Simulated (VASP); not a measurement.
# LaGaSe3 at 2 levels of theory: results, times and hardware

The system is a crystal of composition LaGaSe3 with a charge of −1 per cell. A run at the HSE06 level (10 atoms, 2×2×2 k mesh) finished in 15 min in VASP, with 1 MPI rank on an Intel Xeon Platinum 8375C (Ice Lake).

Cell: 10 atoms, space group R-3c, edges of 6.733 Å, angles of 60.5°, 21.81 Å³ per atom. Single points with forces and stress, computed with VASP 6.6.1. Settings: no spin polarisation.

| Method | Basis | k mesh | Gap (eV) | Largest force (eV/Å) | Wall time | Hardware | Notes |
| --- | --- | --- | --- | --- | --- | --- | --- |
| PBE | PAW (Ga_d, La, Se), 500 eV | 6×6×6 | none | 0.639 | 7.6 min | 1 MPI rank, AMD EPYC (Zen 5) |  |
| HSE06 | PAW (Ga_d, La, Se), 400 eV | 2×2×2 | none | 1.009 | 15 min | 1 MPI rank, Intel Xeon Platinum 8375C (Ice Lake) | PRECFOCK = Fast |

No cost ratio is given, since the runs differ in hardware and settings. The forces show that the atoms are well away from equilibrium. The time of HSE06 includes a first step with PBE, which took 59 s.

Each step of the HSE06 run was launched with `mpirun -np 1 vasp_std > vasp.out`.

Each time is the wall time of a single run on a shared host, where other jobs can slow it. The 2×2×2 mesh is coarse, and a denser one would cost more. Results belong to these settings; their convergence is not shown here.
